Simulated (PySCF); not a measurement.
# How long does PBE0 take for C7H10N?

C7H10N (SMILES CC1CCCC1=C=[N-]) has 18 atoms, and is taken here with a charge of −1 and with spin multiplicity 1. An NMR calculation at the PBE0/pcSseg-1 level (186 basis functions) needed 17 s in PySCF, on 1 thread of an AMD EPYC 9R14 (Zen 4). Every run below took under a minute.

Neighbour distances: C–N 1.19 Å, C–C 1.38 to 1.54 Å, C–H 1.10 to 1.12 Å. NMR calculation, computed with PySCF 2.14.0 (with in-house routines). Settings: pcSseg-1 (186 functions); density fitting. PBE0 took 17 s on 1 thread of an AMD EPYC 9R14 (Zen 4). Result: mean C shielding 134.9 ppm, mean H shielding 29.82 ppm, HOMO–LUMO gap 4.28 eV.

The geometry is the same as above. Single point, run with PySCF 2.14.0 (with in-house routines). Settings: ma-def2-SVP (194 functions); density fitting. ωB97X-D3(BJ) took 10 s on 1 thread of an AMD EPYC 9R14 (Zen 4). Result: energy −327.44727 hartree, HOMO–LUMO gap 6.21 eV.

Each time is the wall time of a single run on a host shared with other jobs, which makes it rough. The results hold for the settings shown, and need not be converged.
